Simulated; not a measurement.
# The cost of calculations on KMgSb

The system is a crystal of composition KMgSb. A relaxation of cell and atoms at the r²SCAN level (6 atoms, 6×6×4 k mesh) needed 2.6 min, on 1 thread of an Arm Neoverse N1. Every run below took under five minutes.

Starting cell: 6 atoms, space group P4/nmm, edges of 4.826, 4.826 and 8.230 Å, angles of 90°, 31.95 Å³ per atom. Relaxations of cell and atoms, computed with an electronic-structure code. Settings: a 6×6×4 k mesh; no spin polarisation.
- PBE (plane waves to 420 eV with PAW): 60 s on 1 thread of an Arm Neoverse V1; relaxed volume 32.50 Å³/atom, gap 1.28 eV
- r²SCAN (plane waves to 500 eV with PAW): 2.6 min on 1 thread of an Arm Neoverse N1; relaxed volume 31.91 Å³/atom, gap 1.74 eV

No ratio is drawn from the two times, since the runs differ in hardware and settings.

The r²SCAN run was launched with `dft run input.yaml --threads 1 --pin off --max-ram 2560MiB --backend cpu --events-out ev --progress --plain --runs-dir out`.

Times are wall-clock times, each measured once on a host shared with other jobs, which makes it rough. The times of the program are those of a development build of December 2026. Gaps are read on the k mesh, which can miss the band edges. The results hold for the settings shown, and need not be converged.
